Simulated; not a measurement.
# What PBE and HSE06 cost for Ga4SbAs3

The system is a crystal of composition Ga4SbAs3. A run at the HSE06 level (8 atoms, 4×4×4 k mesh) took 5.1 min, on 4 threads of an Arm Neoverse V1. Every run below took under ten minutes.

Cell: 8 atoms, space group I-42m, edges of 7.081 Å, angles of 131.8°, 131.8° and 70.6°, 24.19 Å³ per atom. Single points with forces, stress and bands on a path, computed with an electronic-structure code. Settings: no spin polarisation. Each run used 4 threads of an Arm Neoverse V1.

| Method | Basis | k mesh | Gap (eV) | Pressure (GPa) | Largest force (eV/Å) | Wall time | Notes |
| --- | --- | --- | --- | --- | --- | --- | --- |
| PBE | PAW, 420 eV | 6×6×6 | 0.20 | 2.5 | 0.016 | 26 s |  |
| r²SCAN | PAW, 500 eV | 6×6×6 | 0.64 | 0.0 | 0.005 | 26 s |  |
| HSE06 | PAW, 420 eV | 4×4×4 | 1.01 | 0.4 | 0.020 | 5.1 min | also fields on a grid |
| PBE0 | PAW, 420 eV | 4×4×4 | 1.57 | 0.2 | 0.022 | 5.2 min | also fields on a grid |

No ratio to PBE is drawn for r²SCAN, HSE06 or PBE0, since the runs differ in settings.

Starting cell: 8 atoms, space group I-42m, edges of 7.177 Å, angles of 131.8°, 131.8° and 70.6°, 25.20 Å³ per atom. Relaxation of cell and atoms, run with an electronic-structure code. Further output: fields on a grid. Settings: plane waves to 500 eV with PAW; a 6×6×6 k mesh; no spin polarisation. r²SCAN took 1.8 min on 4 threads of an Arm Neoverse V1. Result: relaxed volume 24.19 Å³/atom, gap 0.64 eV.

The HSE06 run was launched with `dft run input.yaml --threads 4 --pin off --max-ram 6451MiB --backend cpu --events-out ev --progress --plain --runs-dir out`.

Times are wall-clock times, each measured once on a host shared with other jobs, which makes it rough. The times of the program are those of a development build of December 2026. Gaps are read on the k mesh, which can miss the band edges. Results belong to these settings; their convergence is not shown here.
